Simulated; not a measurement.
# The cost of calculations on CH4O2SSi

CH4O2SSi (SMILES O[Si]1(S)CO1) has 9 atoms, and is taken here as neutral and with spin multiplicity 1. A run at the CCSD(T)/def2-TZVPP level (233 basis functions) finished in 1.9 min, on 4 threads of an AMD EPYC 7R43 (Zen 3).

Neighbour distances include: Si–S 2.10 Å, Si–O 1.62 to 1.64 Å, Si–C 1.80 Å, C–O 1.51 Å. Single points, computed with an electronic-structure code. Each one ran with 4 threads of an AMD EPYC 7R43 (Zen 3).

| Method | Basis | Energy (hartree) | Correlation energy (hartree) | HOMO–LUMO gap (eV) | Dipole (D) | Wall time | Notes |
| --- | --- | --- | --- | --- | --- | --- | --- |
| PBE-D4 | def2-TZVPP (233 functions) | −878.30408 | – | 5.30 | 1.46 | 2.4 s | also forces |
| r²SCAN-D4 | def2-TZVPP (233 functions) | −878.68129 | – | 5.96 | 1.53 | 4.1 s | also forces |
| PBE0-D4 | def2-TZVPP (233 functions) | −878.36418 | – | 7.53 | – | 3.2 s |  |
| ωB97M-V | def2-TZVPP (233 functions) | −878.72679 | – | 11.37 | 1.57 | 9.0 s | also forces |
| ωB97X-V | def2-TZVPP (233 functions) | −878.65616 | – | 11.91 | – | 7.0 s |  |
| B2PLYP | def2-TZVPP (233 functions) | −878.44875 | – | – | – | 4.8 s | 13 frozen orbitals |
| MP2 | def2-QZVPP (431 functions) | −877.60002 | −1.00590 | – | – | 29 s | 13 frozen orbitals |
| CCSD(T) | def2-TZVPP (233 functions) | −877.56734 | −1.00298 | – | – | 1.9 min | 13 frozen orbitals |

With matching settings and hardware, r²SCAN-D4/def2-TZVPP took about 1.7 times as long as PBE-D4/def2-TZVPP, and ωB97M-V/def2-TZVPP about 3.8 times. No ratio to PBE-D4/def2-TZVPP is drawn for the other higher levels, since the runs differ in settings.

The CCSD(T)/def2-TZVPP run was launched with `dft run in.yaml --threads 4 --pin off --events-out ev --progress --plain --max-ram 10444MiB`.

Times are wall-clock times, each measured once on a shared host, where other jobs can slow it. The program was a development build of December 2026, and later builds may differ in speed. Unless noted, its times include a search for a lower state from other starts. Results belong to these settings; their convergence is not shown here.
